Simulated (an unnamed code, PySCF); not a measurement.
Timings for C4H4O2: CCSD(T) and more

C4H4O2 (SMILES C#CC(=O)OC) has 10 atoms, and is taken here as neutral and with spin multiplicity 1. A run at the CCSD(T)/def2-TZVPP level (242 basis functions) needed 58 s in the unnamed code, on 4 threads of an Intel Xeon Platinum 8488C (Sapphire Rapids).

Neighbour distances: C–O 1.20 to 1.43 Å, C–C 1.20 to 1.45 Å, C–H 1.07 to 1.09 Å. Single points, run with the unnamed code. Hardware for each run: 4 threads of an Intel Xeon Platinum 8488C (Sapphire Rapids).

Method     Basis                       Energy (hartree)  Correlation energy (hartree)  HOMO–LUMO gap (eV)  Dipole (D)  Wall time  Notes
BLYP-D4    def2-TZVPP (242 functions)  −305.27078        –                             4.45                –           1.0 s
revPBE-D4  def2-TZVPP (242 functions)  −305.26550        –                             4.45                –           1.0 s
B97M-V     def2-TZVPP (242 functions)  −305.28867        –                             5.14                –           3.0 s
r²SCAN-D4  def2-TZVPP (242 functions)  −305.16520        –                             4.92                1.87        1.8 s      also forces
HSE06-D4   def2-TZVPP (242 functions)  −304.96785        –                             6.19                –           1.5 s
LC-ωPBE    def2-TZVPP (242 functions)  −305.11983        –                             12.15               –           1.2 s
PBE0-D4    def2-TZVPP (242 functions)  −304.98345        –                             6.99                –           1.3 s
B2PLYP     def2-TZVPP (242 functions)  −305.10134        –                             –                   –           2.8 s      6 frozen orbitals
MP2        def2-QZVPP (462 functions)  −304.75503        −1.16051                      –                   –           12 s       6 frozen orbitals
RPA@PBE    def2-TZVPP (242 functions)  −305.20228        −1.69011                      –                   –           2.5 s      6 frozen orbitals
CCSD(T)    def2-TZVPP (242 functions)  −304.73302        −1.15178                      –                   –           58 s       6 frozen orbitals

At the same numerical settings on the same kind of machine, B2PLYP/def2-TZVPP took about 2.8 times as long as BLYP-D4/def2-TZVPP, RPA@PBE/def2-TZVPP about 2.5 times and CCSD(T)/def2-TZVPP about 58 times. No ratio to BLYP-D4/def2-TZVPP is drawn for r²SCAN-D4/def2-TZVPP or MP2/def2-QZVPP, since the runs differ in settings.

Another geometry was used too. Neighbour distances: C–O 1.20 to 1.42 Å, C–C 1.21 to 1.45 Å, C–H 1.08 to 1.10 Å. NMR calculations, computed with PySCF 2.14.0 (with in-house routines). Settings: pcSseg-2 (272 functions); density fitting.

Method  Mean C shielding (ppm)  Mean H shielding (ppm)  HOMO–LUMO gap (eV)
PBE     86.8                    27.89                   4.40
WP04    80.2                    28.33                   5.77

The CCSD(T)/def2-TZVPP run was launched with:
    dft run in.yaml --threads 4 --pin off --events-out ev --progress --plain --max-ram 10444MiB

Times are wall-clock times, each measured once on a host shared with other jobs, which makes it rough. The unnamed code was a development build of December 2026, and later builds may differ in speed. Unless noted, its times include a search for a lower state from other starts. Results belong to these settings; their convergence is not shown here.
